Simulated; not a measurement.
# InSi2H6Cl at 4 levels of theory: results, times and hardware

InSi2H6Cl (SMILES [SiH3][SiH2][InH][Cl]) has 10 atoms, and is taken here as neutral and with spin multiplicity 1. A run at the CCSD(T)/def2-SVP level (110 basis functions) needed 9.3 s, on 2 threads of an Intel Xeon Platinum 8259CL (Cascade Lake). Every run below took under a minute.

Neighbour distances include: In–Cl 2.40 Å, In–Si 2.59 Å, Si–Si 2.35 Å, In–H 1.73 Å. Single points, run with an electronic-structure code. Settings: core potential. Each run used 2 threads of an Intel Xeon Platinum 8259CL (Cascade Lake).

| Method | Basis | Energy (hartree) | Correlation energy (hartree) | HOMO–LUMO gap (eV) | Dipole (D) | Wall time | Notes |
| --- | --- | --- | --- | --- | --- | --- | --- |
| PBE0 | def2-TZVPD (242 functions) | −1232.60307 | – | 5.35 | 3.14 | 13 s | also forces |
| MP2 | def2-TZVPP (260 functions) | −1230.87837 | −0.72742 | – | – | 13 s | 19 frozen orbitals |
| CCSD(T) | def2-SVP (110 functions) | −1230.28169 | −0.49939 | – | – | 9.3 s | 19 frozen orbitals |

No ratio to PBE0/def2-TZVPD is drawn for MP2/def2-TZVPP or CCSD(T)/def2-SVP, since the runs differ in settings.

Another geometry was used too. Neighbour distances include: In–Cl 2.33 Å, In–Si 2.61 Å, Si–Si 2.34 Å, In–H 1.80 Å. Single point, run with an electronic-structure code. Settings: def2-SVP (110 functions); no search from other starts; core potential. r²SCAN-D4 took 1.9 s on 2 threads of an Intel Xeon Platinum 8259CL (Cascade Lake). Result: energy −1232.61704 hartree, HOMO–LUMO gap 4.13 eV.

The CCSD(T)/def2-SVP run was launched with `dft run input.yaml --threads 2 --pin off --max-ram 4350MiB --events-out events.jsonl --progress --plain --runs-dir runs`.

Each time is the wall time of a single run on a shared host, where other jobs can slow it. The times of the program are those of a development build of December 2026. Unless noted, its times include a search for a lower state from other starts. Results belong to these settings; their convergence is not shown here.
